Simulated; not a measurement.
Timings for C5H5BBrP: HF and r²SCAN

C5H5BBrP (SMILES Bc1cccpc1Br) has 13 atoms, and is taken here as neutral and with spin multiplicity 1. A run at the r²SCAN-D4/def2-SVP level (159 basis functions) finished in 2.6 s, on 2 threads of an Intel Xeon 6975P-C (Granite Rapids). Every run below took under ten seconds.

Neighbour distances include: C–Br 1.92 Å, C–P 1.73 to 1.74 Å, C–C 1.38 to 1.41 Å, B–C 1.55 Å. Single points, computed with an electronic-structure code. Each one ran with 2 threads of an Intel Xeon 6975P-C (Granite Rapids).

Method     Basis                     Energy (hartree)  HOMO–LUMO gap (eV)  Wall time  Notes
r²SCAN-D4  def2-SVP (159 functions)  −3133.11978       3.13                2.6 s      no search from other starts
HF         STO-3G (62 functions)     −3095.84834       –                   0.44 s

No cost ratio is given, since the runs differ in settings.

The r²SCAN-D4/def2-SVP run was launched with:
    dft run input.yaml --threads 2 --pin off --max-ram 5220MiB --events-out events.jsonl --progress --plain --runs-dir runs

Each time is the wall time of a single run on a shared host, where other jobs can slow it. The program was a development build of December 2026, and later builds may differ in speed. Unless noted, its times include a search for a lower state from other starts. Results belong to these settings; their convergence is not shown here.
